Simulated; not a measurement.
# The cost of calculations on CH3F2NSi

CH3F2NSi has 8 atoms, and is taken here with a charge of +1 and with spin multiplicity 2. A run at the RPA@HF/6-31++G** level (112 basis functions) took 8.5 s, on 2 threads of an Arm Neoverse V1. Every run below took under a minute.

Neighbour distances include: Si–F 1.60 Å, Si–N 1.71 Å, C–F 1.33 Å, C–N 1.23 Å. Single points, run with an electronic-structure code. Settings: unrestricted. Each one ran with 2 threads of an Arm Neoverse V1.

| Method | Basis | Energy (hartree) | Correlation energy (hartree) | Wall time | Notes |
| --- | --- | --- | --- | --- | --- |
| HSE06-D4 | def2-SVPD (134 functions) | −582.76414 | – | 35 s | also forces |
| RPA@HF | 6-31++G** (112 functions) | −582.35346 | −0.77098 | 8.5 s | 9 frozen orbitals; density fitting |

No ratio is drawn from the two times, since the runs differ in settings.

The RPA@HF/6-31++G** run was launched with `dft run in.yaml --threads 2 --pin off --events-out ev --progress --plain --max-ram 4352MiB`.

Times are wall-clock times, each measured once on a shared host, where other jobs can slow it. The times of the program are those of a development build of December 2026. Unless noted, its times include a search for a lower state from other starts. The results hold for the settings shown, and need not be converged.
